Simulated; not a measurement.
The cost of calculations on Mo7Cu

The system is a crystal of composition Mo7Cu. A run at the r²SCAN level (8 atoms, 12×12×2 k mesh) took 76 s, on 1 thread of an Intel Xeon at 2.7 GHz. Every run below took under five minutes.

Cell: 8 atoms, space group Cmmm, edges of 2.709, 2.709 and 17.696 Å, angles of 90°, 90° and 108.4°, 15.40 Å³ per atom. Single points with forces and stress, run with an electronic-structure code. Settings: no spin polarisation. Hardware for each run: 1 thread of an Intel Xeon at 2.7 GHz.

Method  Basis        k mesh   Gap (eV)  Pressure (GPa)  Largest force (eV/Å)  Wall time
PBE     PAW, 420 eV  8×8×2    none      0.5             0.037                 20 s
r²SCAN  PAW, 500 eV  12×12×2  none      −3.1            0.089                 76 s

No ratio is drawn from the two times, since the runs differ in settings.

The r²SCAN run was launched with:
    dft run input.yaml --threads 1 --pin off --max-ram 2560MiB --backend cpu --events-out ev --progress --plain --runs-dir out

Each time is the wall time of a single run on a host shared with other jobs, which makes it rough. The program was a development build of December 2026, and later builds may differ in speed. Results belong to these settings; their convergence is not shown here.
